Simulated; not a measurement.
# Timings for Ti8AgO16: PBE, r²SCAN and more

The system is a supercell of composition Ti8AgO16. A run at the r²SCAN level (25 atoms, 1×1×1 shifted k mesh) needed 15 s, on 8 threads of an Arm Neoverse V1.

Cell: 25 atoms, edges of 7.597, 7.597 and 5.545 Å, angles of 110°, 110° and 90°, 11.20 Å³ per atom. Single points with forces, run with an electronic-structure code. Settings: a 1×1×1 shifted k mesh; spin-polarised; total moment held. Each run used 8 threads of an Arm Neoverse V1.
- LDA (plane waves to 420 eV with PAW (an earlier set)): 6.6 s; gap 0.18 eV, net moment 1.00 μB
- PBE (plane waves to 550 eV with PAW (an earlier set)): 7.0 s; gap 0.24 eV, largest force 0.020 eV/Å, net moment 1.00 μB
- r²SCAN (plane waves to 500 eV with PAW (an earlier set)): 15 s; gap 0.26 eV, largest force 0.212 eV/Å, net moment 1.00 μB

No ratio to PBE is drawn for r²SCAN, since the runs differ in settings.

The r²SCAN run was launched with `dft run input.yaml --threads 8 --pin off --max-ram 19783MiB --backend cpu --events-out ev --progress --plain --runs-dir out`.

Each time is the wall time of a single run on a host shared with other jobs, which makes it rough. The times of the program are those of a development build of December 2026. With spin, its times can include a search for a lower state. Gaps lie between the cell's highest filled and lowest empty level on the k mesh. The 1×1×1 mesh is coarse, and a denser one would cost more. Some runs may not have reached the lowest state. The results hold for the settings shown, and need not be converged.
